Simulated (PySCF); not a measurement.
# The cost of calculations on C5H13N

C5H13N (SMILES CCC(C)NC) has 19 atoms, and is taken here as neutral and with spin multiplicity 1. An NMR calculation at the PBE0/pcSseg-1 level (167 basis functions) took 36 s in PySCF, on 1 thread of an Intel Xeon Platinum 8488C (Sapphire Rapids). Every run below took under a minute.

Neighbour distances: C–N 1.44 to 1.45 Å, C–C 1.52 to 1.53 Å, N–H 1.02 Å, C–H 1.10 to 1.12 Å. NMR calculations, computed with PySCF 2.14.0 (with in-house routines). Settings: pcSseg-1 (167 functions); density fitting. Each run used 1 thread of an Intel Xeon Platinum 8488C (Sapphire Rapids).

| Method | Mean C shielding (ppm) | Mean H shielding (ppm) | HOMO–LUMO gap (eV) | Wall time | Notes |
| --- | --- | --- | --- | --- | --- |
| KT2 | 153.4 | 29.77 | 5.41 | 35 s |  |
| PBE0 | 155.6 | 29.93 | 7.63 | 36 s | also field gradients and fields on a grid |

No ratio is drawn from the two times, since the runs differ in settings.

Times are wall-clock times, each measured once on a host shared with other jobs, which makes it rough. The results hold for the settings shown, and need not be converged.
